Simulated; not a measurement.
# Timings for C5H5FN2: r²SCAN, CCSD(T) and more

C5H5FN2 (SMILES C=Cn1ccc(F)n1) has 13 atoms, and is taken here as neutral and with spin multiplicity 1. A run at the CCSD(T)/def2-SVP level (137 basis functions) needed 82 s, on 2 threads of an Intel Xeon at 2.5 GHz (Skylake/Cascade Lake). Every run below took under five minutes.

Neighbour distances include: C–F 1.32 Å, N–N 1.35 Å, C–N 1.31 to 1.41 Å, C–C 1.34 to 1.42 Å. Single points, computed with an electronic-structure code. Each one ran with 2 threads of an Intel Xeon at 2.5 GHz (Skylake/Cascade Lake).

| Method | Basis | Energy (hartree) | Correlation energy (hartree) | Wall time | Notes |
| --- | --- | --- | --- | --- | --- |
| MP2 | def2-TZVPP (318 functions) | −402.11739 | −1.43557 | 41 s | 8 frozen orbitals |
| CCSD(T) | def2-SVP (137 functions) | −401.46194 | −1.24262 | 82 s | 8 frozen orbitals |

No ratio is drawn from the two times, since the runs differ in settings.

Another geometry was used too. Neighbour distances include: C–F 1.33 Å, N–N 1.34 Å, C–N 1.31 to 1.39 Å, C–C 1.32 to 1.41 Å. Single point, computed with an electronic-structure code. Settings: def2-SVP (137 functions); no search from other starts. r²SCAN-D4 took 1.8 s on 4 threads of an Arm Neoverse V1. Result: energy −402.32150 hartree.

The CCSD(T)/def2-SVP run was launched with `dft run input.yaml --threads 2 --pin off --max-ram 5220MiB --events-out events.jsonl --progress --plain --runs-dir runs`.

Times are wall-clock times, each measured once on a host shared with other jobs, which makes it rough. The program was a development build of December 2026, and later builds may differ in speed. Unless noted, its times include a search for a lower state from other starts. The results hold for the settings shown, and need not be converged.
